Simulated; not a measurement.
# What r²SCAN and CCSD(T) cost for C5H8FNO

C5H8FNO (SMILES CC1(F)CNC(=O)C1) has 16 atoms, and is taken here as neutral and with spin multiplicity 1. A run at the CCSD(T)/def2-SVP level (152 basis functions) finished in 62 s, on 4 threads of an Arm Neoverse V1. Every run below took under five minutes.

Neighbour distances include: C–F 1.39 Å, C–O 1.21 Å, C–N 1.37 to 1.45 Å, C–C 1.52 to 1.55 Å. Single points, computed with an electronic-structure code. Each run used 4 threads of an Arm Neoverse V1.
- MP2 (def2-TZVPP, 360 functions; 8 frozen orbitals): 14 s; energy −424.44977 hartree, correlation energy −1.50768 hartree
- CCSD(T) (def2-SVP, 152 functions; 8 frozen orbitals): 62 s; energy −423.75360 hartree, correlation energy −1.30271 hartree

No ratio is drawn from the two times, since the runs differ in settings.

Another geometry was used too. Neighbour distances include: C–F 1.39 Å, C–O 1.21 Å, C–N 1.35 to 1.44 Å, C–C 1.52 to 1.54 Å. Single point, computed with an electronic-structure code. Settings: def2-SVP (152 functions); no search from other starts. r²SCAN-D4 took 2.2 s on 4 threads of an Arm Neoverse V1. Result: energy −424.65047 hartree.

The CCSD(T)/def2-SVP run was launched with `dft run input.yaml --threads 4 --pin off --max-ram 7830MiB --events-out events.jsonl --progress --plain --runs-dir runs`.

Each time is the wall time of a single run on a shared host, where other jobs can slow it. The program was a development build of December 2026, and later builds may differ in speed. Unless noted, its times include a search for a lower state from other starts. Results belong to these settings; their convergence is not shown here.
